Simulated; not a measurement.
# W3Al2: results and run times by method

The system is a crystal of composition W3Al2. A run at the r²SCAN level (5 atoms, 14×14×14 k mesh) took 61 s, on 1 thread of an Intel Xeon Platinum 8259CL (Cascade Lake). Every run below took under five minutes.

Cell: 5 atoms, space group I4/mmm, edges of 7.899 Å, angles of 156.5°, 156.5° and 33.5°, 15.66 Å³ per atom. Single points with forces and stress, run with an electronic-structure code. Settings: a 14×14×14 k mesh; no spin polarisation. Hardware for each run: 1 thread of an Intel Xeon Platinum 8259CL (Cascade Lake).

| Method | Basis | Gap (eV) | Pressure (GPa) | Largest force (eV/Å) | Wall time | Notes |
| --- | --- | --- | --- | --- | --- | --- |
| PBE | PAW, 420 eV | none | 0.0 | 0.004 | 3.4 min | also bands on a path, DOS, Bader charges, populations and fields on a grid |
| r²SCAN | PAW, 500 eV | none | −3.8 | 0.155 | 61 s |  |

No cost ratio is given, since the runs differ in settings.

The r²SCAN run was launched with `dft run input.yaml --threads 1 --pin off --max-ram 2560MiB --backend cpu --events-out ev --progress --plain --runs-dir out`.

Each time is the wall time of a single run on a shared host, where other jobs can slow it. The times of the program are those of a development build of December 2026. The results hold for the settings shown, and need not be converged.
